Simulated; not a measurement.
# How long does r²SCAN take for C3H5AlF4?

C3H5AlF4 (SMILES [CH3][Al]([F])[CH2]C(F)(F)F) has 13 atoms, and is taken here as neutral and with spin multiplicity 1. A run at the r²SCAN-D4/def2-SVP level (141 basis functions) took 6.6 s, on 2 threads of an AMD EPYC (Zen 3). Every run below took under ten seconds.

Neighbour distances include: Al–F 1.65 Å, Al–C 1.97 to 2.04 Å, C–F 1.34 to 1.39 Å, C–C 1.49 Å. Single points, computed with an electronic-structure code. Each run used 2 threads of an AMD EPYC (Zen 3).

| Method | Basis | Energy (hartree) | HOMO–LUMO gap (eV) | Wall time | Notes |
| --- | --- | --- | --- | --- | --- |
| r²SCAN-D4 | def2-SVP (141 functions) | −758.50502 | 6.56 | 6.6 s | no search from other starts |
| HF | STO-3G (49 functions) | −746.39914 | – | 0.90 s |  |

No cost ratio is given, since the runs differ in settings.

The r²SCAN-D4/def2-SVP run was launched with `dft run input.yaml --threads 2 --pin off --max-ram 5220MiB --events-out events.jsonl --progress --plain --runs-dir runs`.

Each time is the wall time of a single run on a host shared with other jobs, which makes it rough. The times of the program are those of a development build of December 2026. Unless noted, its times include a search for a lower state from other starts. The results hold for the settings shown, and need not be converged.
